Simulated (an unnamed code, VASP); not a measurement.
Timings for Ga16Sb12As4: HSE06

The system is an interface cell of composition Ga16Sb12As4. A run at the HSE06+SOC level (32 atoms, 4×3×1 k mesh) needed 4.6 min in the unnamed code, on one NVIDIA GB200 GPU and 8 threads of an Arm Neoverse V2.

Cell: 32 atoms, edges of 4.323, 6.113 and 33.660 Å, angles of 90°. Single point with forces, populations and analysis of states, run with the unnamed code. Settings: plane waves to 420 eV with PAW; a 4×3×1 k mesh; noncollinear spin. HSE06+SOC took 4.6 min on one NVIDIA GB200 GPU and 8 threads of an Arm Neoverse V2. Result: gap 0.14 eV, largest force 0.051 eV/Å.

The cell is the same as above. Single point with forces and stress, computed with VASP 6.6.1. Settings: plane waves to 400 eV with PAW (As, Ga_d, Sb); a 6×4×1 k mesh; no spin polarisation; PBEsol. Result: gap 0.04 eV, largest force 0.015 eV/Å.

The HSE06+SOC run was launched with:
    dft run in.yaml --threads 8 --pin off --max-ram 118750MiB --runs-dir r --events-out ev --progress --plain --backend cuda --devices 0, --max-vram 170GiB

Each time is the wall time of a single run on a shared host, where other jobs can slow it. Other jobs may have used the GPU too. The unnamed code was a development build of December 2026, and later builds may differ in speed. With spin, its times can include a search for a lower state. Gaps lie between the cell's highest filled and lowest empty level on the k mesh. Results belong to these settings; their convergence is not shown here.
